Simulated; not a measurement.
How long does CCSD(T) take for LiSbH3?

LiSbH3 has 5 atoms, and is taken here with a charge of +1 and with spin multiplicity 1. A run at the CCSD(T)/def2-TZVPPD level (129 basis functions) took 8.5 s, on 2 threads of an Intel Xeon Platinum 8259CL (Cascade Lake). Every run below took under a minute.

Neighbour distances: Li–Sb 2.77 Å, Sb–H 1.74 Å. Single points, run with an electronic-structure code. Settings: core potential. Each run used 2 threads of an Intel Xeon Platinum 8259CL (Cascade Lake).

Method     Basis                        Energy (hartree)  Correlation energy (hartree)  HOMO–LUMO gap (eV)  Wall time  Notes
PBE-D4     def2-TZVPPD (129 functions)  −249.31047        –                             –                   1.1 s
revPBE-D4  def2-TZVPPD (129 functions)  −249.39930        –                             –                   1.1 s
B97M-V     def2-TZVPPD (129 functions)  −249.37350        –                             –                   4.0 s
r²SCAN-D4  def2-TZVPPD (129 functions)  −249.43288        –                             –                   2.0 s
B3LYP-D4   def2-TZVPPD (129 functions)  −249.44229        –                             –                   1.6 s
PBE0-D4    def2-TZVPPD (129 functions)  −249.32866        –                             7.73                1.4 s
ωB97M-V    def2-TZVPPD (129 functions)  −249.28359        –                             –                   4.5 s
B2PLYP     def2-TZVPPD (129 functions)  −249.12473        –                             –                   2.7 s      4 frozen orbitals
MP2        def2-QZVPPD (222 functions)  −248.88902        −0.64189                      –                   4.7 s      4 frozen orbitals
CCSD(T)    def2-TZVPPD (129 functions)  −248.67176        −0.42755                      –                   8.5 s      4 frozen orbitals

On like hardware and at like settings, ωB97M-V/def2-TZVPPD took about 4.1 times as long as PBE-D4/def2-TZVPPD, B2PLYP/def2-TZVPPD about 2.4 times and CCSD(T)/def2-TZVPPD about 7.7 times. No ratio to PBE-D4/def2-TZVPPD is drawn for MP2/def2-QZVPPD, since the runs differ in settings.

Neighbour distances at the start: Li–Sb 2.79 Å, Sb–H 1.76 Å. Geometry optimisations, run with an electronic-structure code. Settings: def2-TZVPD (100 functions); core potential. Each run used 1 thread of an Arm Neoverse V2.

Method   Energy (hartree)  Correlation energy (hartree)  Wall time
PBE0-D4  −249.32754        –                             12 s
MP2      −248.63525        −0.39210                      17 s

No cost ratio is given, because of possibly different numbers of steps.

The CCSD(T)/def2-TZVPPD run was launched with:
    dft run in.yaml --threads 2 --pin off --events-out ev --progress --plain --max-ram 5222MiB

Times are wall-clock times, each measured once on a shared host, where other jobs can slow it. The program was a development build of December 2026, and later builds may differ in speed. Unless noted, its times include a search for a lower state from other starts. Results belong to these settings; their convergence is not shown here.
